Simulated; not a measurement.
# Timings for C3H7ClOSi: r²SCAN, CCSD(T) and more

C3H7ClOSi (SMILES C[Si](C)(Cl)C=O) has 13 atoms, and is taken here as neutral and with spin multiplicity 1. A run at the CCSD(T)/def2-SVP level (127 basis functions) needed 20 s, on 2 threads of an Arm Neoverse V2. Every run below took under a minute.

Neighbour distances: Si–Cl 2.10 Å, Si–C 1.88 to 1.94 Å, C–O 1.22 Å, C–H 1.11 to 1.14 Å. Single points, run with an electronic-structure code. Each one ran with 2 threads of an Arm Neoverse V2.

| Method | Basis | Energy (hartree) | Correlation energy (hartree) | Wall time | Notes |
| --- | --- | --- | --- | --- | --- |
| MP2 | def2-TZVPP (306 functions) | −942.18516 | −1.04812 | 10 s | 14 frozen orbitals |
| CCSD(T) | def2-SVP (127 functions) | −941.56479 | −0.91397 | 20 s | 14 frozen orbitals |

No ratio is drawn from the two times, since the runs differ in settings.

Another geometry was used too. Neighbour distances: Si–Cl 2.04 Å, Si–C 1.90 to 1.93 Å, C–O 1.20 Å, C–H 1.09 to 1.11 Å. Single point, run with an electronic-structure code. Settings: def2-SVP (127 functions); no search from other starts. r²SCAN-D4 took 2.3 s on 2 threads of an Arm Neoverse V2. Result: energy −942.95903 hartree, HOMO–LUMO gap 3.23 eV.

The CCSD(T)/def2-SVP run was launched with `dft run input.yaml --threads 2 --pin off --max-ram 5220MiB --events-out events.jsonl --progress --plain --runs-dir runs`.

Times are wall-clock times, each measured once on a host shared with other jobs, which makes it rough. The times of the program are those of a development build of December 2026. Unless noted, its times include a search for a lower state from other starts. Results belong to these settings; their convergence is not shown here.
